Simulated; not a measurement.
# ZnGaSi2H3: results and run times by method

ZnGaSi2H3 has 7 atoms, and is taken here as neutral and with spin multiplicity 1. A run at the r²SCAN-D4/def2-SVP level (114 basis functions) finished in 1.6 s, on 2 threads of an Intel Xeon 6975P-C (Granite Rapids). Every run below took under ten seconds.

Neighbour distances include: Ga–Si 2.65 Å, Zn–Si 2.40 Å, Si–Si 2.30 Å, Zn–H 1.59 Å. No bond of normal length joins ZnGaSi2H2 and H, which come within 2.22 Å. Single points, computed with an electronic-structure code. Hardware for each run: 2 threads of an Intel Xeon 6975P-C (Granite Rapids).

| Method | Basis | Energy (hartree) | HOMO–LUMO gap (eV) | Wall time | Notes |
| --- | --- | --- | --- | --- | --- |
| r²SCAN-D4 | def2-SVP (114 functions) | −4284.12945 | 1.24 | 1.6 s | no search from other starts |
| HF | STO-3G (57 functions) | −4230.82941 | – | 5.1 s |  |

No cost ratio is given, since the runs differ in settings.

The r²SCAN-D4/def2-SVP run was launched with `dft run input.yaml --threads 2 --pin off --max-ram 4350MiB --events-out events.jsonl --progress --plain --runs-dir runs`.

Each time is the wall time of a single run on a shared host, where other jobs can slow it. The times of the program are those of a development build of December 2026. Unless noted, its times include a search for a lower state from other starts. Results belong to these settings; their convergence is not shown here.
